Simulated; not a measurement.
# C2H7BrSi3 at 3 levels of theory: results, times and hardware

C2H7BrSi3 (SMILES C#C[SiH2][SiH2][SiH2]Br) has 13 atoms, and is taken here as neutral and with spin multiplicity 1. A run at the CCSD(T)/def2-SVP level (149 basis functions) finished in 76 s, on 2 threads of an Intel Xeon at 2.5 GHz (Skylake/Cascade Lake). Every run below took under five minutes.

Neighbour distances include: Si–Br 2.26 Å, Si–Si 2.35 to 2.36 Å, Si–C 1.84 Å, C–C 1.23 Å. Single points, run with an electronic-structure code. Hardware for each run: 2 threads of an Intel Xeon at 2.5 GHz (Skylake/Cascade Lake).
- MP2 (def2-TZVPP, 334 functions; 26 frozen orbitals): 49 s; energy −3520.02137 hartree, correlation energy −0.94463 hartree
- CCSD(T) (def2-SVP, 149 functions; 26 frozen orbitals): 76 s; energy −3519.23496 hartree, correlation energy −0.86983 hartree

No cost ratio is given, since the runs differ in settings.

Another geometry was used too. Neighbour distances include: Si–Br 2.24 Å, Si–Si 2.32 to 2.33 Å, Si–C 1.85 Å, C–C 1.20 Å. Single point, computed with an electronic-structure code. Settings: def2-SVP (149 functions); no search from other starts. r²SCAN-D4 took 6.0 s on 2 threads of an Intel Xeon at 2.5 GHz (Skylake/Cascade Lake). Result: energy −3522.24998 hartree, HOMO–LUMO gap 5.37 eV.

The CCSD(T)/def2-SVP run was launched with `dft run input.yaml --threads 2 --pin off --max-ram 5220MiB --events-out events.jsonl --progress --plain --runs-dir runs`.

Each time is the wall time of a single run on a shared host, where other jobs can slow it. The program was a development build of December 2026, and later builds may differ in speed. Unless noted, its times include a search for a lower state from other starts. The results hold for the settings shown, and need not be converged.
